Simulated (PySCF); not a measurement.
# NdH4S2 at 4 levels of theory: results, times and hardware

NdH4S2 has 7 atoms, and is taken here with a charge of +3 and with spin multiplicity 1. A run at the B3LYP level (89 basis functions) needed 4.3 s in PySCF, on 2 threads of an Arm Neoverse V1, building on an earlier run. Every run below took under ten seconds.

Neighbour distances: Nd–S 2.86 Å, S–H 1.37 Å. Single points with forces, run with PySCF 2.14.0. Settings: Nd lcecp-1-SVP with ECP49, S def2-SVP, H def2-SVP (89 functions); density fitting; 3 f electrons in the core, outside the multiplicity; started from an earlier run. Each run used 2 threads of an Arm Neoverse V1.

| Method | Energy (hartree) | HOMO–LUMO gap (eV) | Wall time |
| --- | --- | --- | --- |
| revPBE | −831.15284 | 2.51 | 4.8 s |
| M06-L | −831.27130 | 3.09 | 6.9 s |
| B3LYP | −831.29854 | 3.90 | 4.3 s |
| PBE0 | −830.96379 | 4.42 | 4.3 s |

No ratio to revPBE is drawn for M06-L, B3LYP or PBE0, because of a start from an earlier run.

The B3LYP run was launched with `OMP_NUM_THREADS=2 python run.py`.

Each time is the wall time of a single run on a shared host, where other jobs can slow it. The results hold for the settings shown, and need not be converged.
